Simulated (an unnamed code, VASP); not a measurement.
Si: results and run times by method

The system is a crystal of composition Si. A relaxation of cell and atoms at the HSE06 level (4 atoms, 6×6×6 k mesh) needed 1.7 min in the unnamed code, on one NVIDIA H100 GPU and 2 threads of an AMD EPYC 7R13 (Zen 3).

Starting cell: 4 atoms, space group Fmmm, edges of 5.351, 5.237 and 3.598 Å, angles of 71.9°, 68.4° and 39.7°, 14.96 Å³ per atom. Relaxations of cell and atoms, run with the unnamed code. Settings: no spin polarisation.

Method  Basis        k mesh    Relaxed volume (Å³/atom)  Gap (eV)  Wall time  Hardware                                                Notes
LDA     PAW, 420 eV  12×12×12  14.77                     none      86 s       1 thread, Intel Xeon Platinum 8259CL (Cascade Lake)     also fields on a grid
r²SCAN  PAW, 500 eV  12×12×12  15.21                     none      88 s       2 threads, Intel Xeon Platinum 8488C (Sapphire Rapids)  also fields on a grid
HSE06   PAW, 420 eV  6×6×6     15.17                     none      1.7 min    1 × NVIDIA H100 + 2 threads, AMD EPYC 7R13 (Zen 3)
PBE0    PAW, 420 eV  6×6×6     15.12                     none      76 s       1 × NVIDIA H100 + 2 threads, AMD EPYC 7R13 (Zen 3)

No ratio to LDA is drawn for r²SCAN, HSE06 or PBE0, since the runs differ in hardware and settings.

The cell is the same as at the start above. Single points with forces and stress, computed with VASP 6.6.1. Settings: no spin polarisation.

Method  Basis             k mesh  Gap (eV)  Pressure (GPa)  Largest force (eV/Å)  Hardware
PBE     PAW (Si), 500 eV  7×7×7   none      3.1             0.134                 1 MPI rank, Intel Xeon Platinum 8488C (Sapphire Rapids)
r²SCAN  PAW (Si), 520 eV  6×6×6   none      2.5             0.081                 1 MPI rank, Intel Xeon Platinum 8488C (Sapphire Rapids)
HSE06   PAW (Si), 400 eV  6×6×6   none      1.0             0.041                 4 MPI ranks, Intel Xeon Platinum 8259CL (Cascade Lake)

Each step of the HSE06 (VASP) run was launched with:
    mpirun -np 4 vasp_std > vasp.out

Times are wall-clock times, each measured once on a host shared with other jobs, which makes it rough. Other jobs may have used the GPU too. The times of the unnamed code are those of a development build of December 2026. Results belong to these settings; their convergence is not shown here.
